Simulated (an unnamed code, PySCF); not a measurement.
Timings for C6H5B2F: r²SCAN and more

C6H5B2F (SMILES C#CC1=C(F)BC=CB1) has 14 atoms, and is taken here as neutral and with spin multiplicity 1. An NMR calculation at the PBE0/pcSseg-1 level (178 basis functions) finished in PySCF.

Neighbour distances include: C–F 1.36 Å, C–C 1.20 to 1.41 Å, B–C 1.55 to 1.56 Å, C–H 1.05 to 1.09 Å. Single points, computed with the unnamed code. Each run used 4 threads of an Arm Neoverse V1.

Method     Basis                     Energy (hartree)  Wall time  Notes
r²SCAN-D4  def2-SVP (151 functions)  −380.56732        2.1 s      no search from other starts
HF         STO-3G (50 functions)     −373.99678        0.24 s

No ratio is drawn from the two times, since the runs differ in settings.

Neighbour distances include: C–F 1.36 Å, C–C 1.20 to 1.41 Å, B–C 1.55 to 1.56 Å, C–H 1.05 to 1.09 Å. NMR calculation with field gradients, a triplet excitation and fields on a grid, run with PySCF 2.14.0 (with in-house routines). Settings: pcSseg-1 (178 functions); density fitting; PBE0. Result: mean C shielding 42.2 ppm, mean H shielding 25.37 ppm, HOMO–LUMO gap 3.21 eV.

The r²SCAN-D4/def2-SVP run was launched with:
    dft run input.yaml --threads 4 --pin off --max-ram 7830MiB --events-out events.jsonl --progress --plain --runs-dir runs

Each time is the wall time of a single run on a shared host, where other jobs can slow it. The unnamed code was a development build of December 2026, and later builds may differ in speed. Unless noted, its times include a search for a lower state from other starts. The results hold for the settings shown, and need not be converged.
